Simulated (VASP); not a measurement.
# CdSe4: results and run times by method

The system is a crystal of composition CdSe4. A run at the r²SCAN level (10 atoms, 6×6×4 k mesh) finished in 39 min in VASP, with 1 MPI rank on an AMD EPYC (Zen 5).

Cell: 10 atoms, space group P2_1/c, edges of 6.599, 5.611 and 8.401 Å, angles of 90°, 105.7° and 90°, 29.94 Å³ per atom. Single points with forces, stress and fields on a grid, computed with VASP 6.6.1. Settings: a 6×6×4 k mesh; no spin polarisation.
- PBE (plane waves to 520 eV with PAW (Cd, Se)): 14 min with 1 MPI rank on an Intel Xeon (Emerald Rapids); gap 0.68 eV, pressure 0.1 GPa, largest force 0.035 eV/Å
- r²SCAN (plane waves to 550 eV with PAW (Cd, Se)): 39 min with 1 MPI rank on an AMD EPYC (Zen 5); gap 0.94 eV, pressure −1.4 GPa, largest force 0.298 eV/Å

No cost ratio is given, since the runs differ in hardware and settings. The time of r²SCAN includes a first step with PBE, which took 9.3 min.

Each step of the r²SCAN run was launched with `mpirun -np 1 vasp_std > vasp.out`.

Each time is the wall time of a single run on a host shared with other jobs, which makes it rough. Gaps are read on the k mesh, which can miss the band edges. Results belong to these settings; their convergence is not shown here.
